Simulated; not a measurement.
# Na2Pd at 2 levels of theory: results, times and hardware

The system is a crystal of composition Na2Pd. A relaxation of cell and atoms at the r²SCAN level (3 atoms, 12×12×14 k mesh) took 2.2 min, on 1 thread of an Arm Neoverse V1. Every run below took under five minutes.

Starting cell: 3 atoms, space group P6/mmm, edges of 4.767, 4.767 and 3.018 Å, angles of 90°, 90° and 120°, 19.80 Å³ per atom. Relaxation of cell and atoms, computed with an electronic-structure code. Further output: fields on a grid. Settings: plane waves to 500 eV with PAW; a 12×12×14 k mesh; no spin polarisation. r²SCAN took 2.2 min on 1 thread of an Arm Neoverse V1. Result: relaxed volume 19.73 Å³/atom, no gap.

Starting cell: 3 atoms, space group P6/mmm, edges of 4.676, 4.676 and 2.973 Å, angles of 90°, 90° and 120°, 18.77 Å³ per atom. Relaxation of cell and atoms, computed with an electronic-structure code. Settings: plane waves to 420 eV with PAW; a 12×12×16 k mesh; no spin polarisation. PBE took 37 s on 1 thread of an Intel Xeon 6975P-C (Granite Rapids). Result: relaxed volume 20.62 Å³/atom, no gap.

The r²SCAN run was launched with `dft run input.yaml --threads 1 --pin off --max-ram 2560MiB --backend cpu --events-out ev --progress --plain --runs-dir out`.

Each time is the wall time of a single run on a shared host, where other jobs can slow it. The program was a development build of December 2026, and later builds may differ in speed. The results hold for the settings shown, and need not be converged.
